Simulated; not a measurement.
# How long does CCSD(T) take for BSiH4Cl?

BSiH4Cl has 7 atoms, and is taken here as neutral and with spin multiplicity 1. A run at the CCSD(T)/def2-TZVPP level (171 basis functions) took 11 s, on 2 threads of an Intel Xeon Platinum 8375C (Ice Lake). Every run below took under a minute.

Neighbour distances include: B–Cl 1.94 Å, B–Si 1.83 Å, Cl–H 1.31 Å, Si–H 1.48 Å. Single points, computed with an electronic-structure code. Settings: def2-TZVPP (171 functions). Hardware for each run: 2 threads of an Intel Xeon Platinum 8375C (Ice Lake).
- PBE-D4: 1.1 s; energy −776.49070 hartree
- r²SCAN-D4: 2.0 s; energy −776.79235 hartree
- B3LYP-D4: 1.5 s; energy −776.92091 hartree
- PBE0-D4: 1.5 s; energy −776.55905 hartree, HOMO–LUMO gap 4.11 eV
- ωB97M-V: 3.7 s; energy −776.79444 hartree
- CCSD(T) (11 frozen orbitals): 11 s; energy −775.85802 hartree, correlation energy −0.51115 hartree

With matching settings and hardware, r²SCAN-D4 took about 1.8 times as long as PBE-D4, ωB97M-V about 3.4 times and CCSD(T) about 10 times.

The CCSD(T) run was launched with `dft run in.yaml --threads 2 --pin off --events-out ev --progress --plain --max-ram 4352MiB`.

Each time is the wall time of a single run on a host shared with other jobs, which makes it rough. The program was a development build of December 2026, and later builds may differ in speed. Unless noted, its times include a search for a lower state from other starts. Results belong to these settings; their convergence is not shown here.
